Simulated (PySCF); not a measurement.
C2H6BClO2: results and run times by method

C2H6BClO2 (SMILES OB(O)CCCl) has 12 atoms, and is taken here as neutral and with spin multiplicity 1. An NMR calculation at the PBE0/pcSseg-1 level (139 basis functions) finished in 8.7 s in PySCF, on 1 thread of an AMD EPYC 9R45 (Zen 5). Every run below took under ten seconds.

Neighbour distances include: C–Cl 1.79 Å, B–O 1.35 Å, C–C 1.52 Å, B–C 1.61 Å. NMR calculations, computed with PySCF 2.14.0 (with in-house routines). Settings: density fitting. Hardware for each run: 1 thread of an AMD EPYC 9R45 (Zen 5).

Method  Basis                     Mean C shielding (ppm)  Mean H shielding (ppm)  HOMO–LUMO gap (eV)  Wall time  Notes
OLYP    STO-3G (40 functions)     197.3                   30.27                   6.66                2.5 s
PBE0    pcSseg-1 (139 functions)  151.6                   28.33                   9.23                8.7 s      also field gradients and fields on a grid

No cost ratio is given, since the runs differ in settings.

Times are wall-clock times, each measured once on a shared host, where other jobs can slow it. Results belong to these settings; their convergence is not shown here.
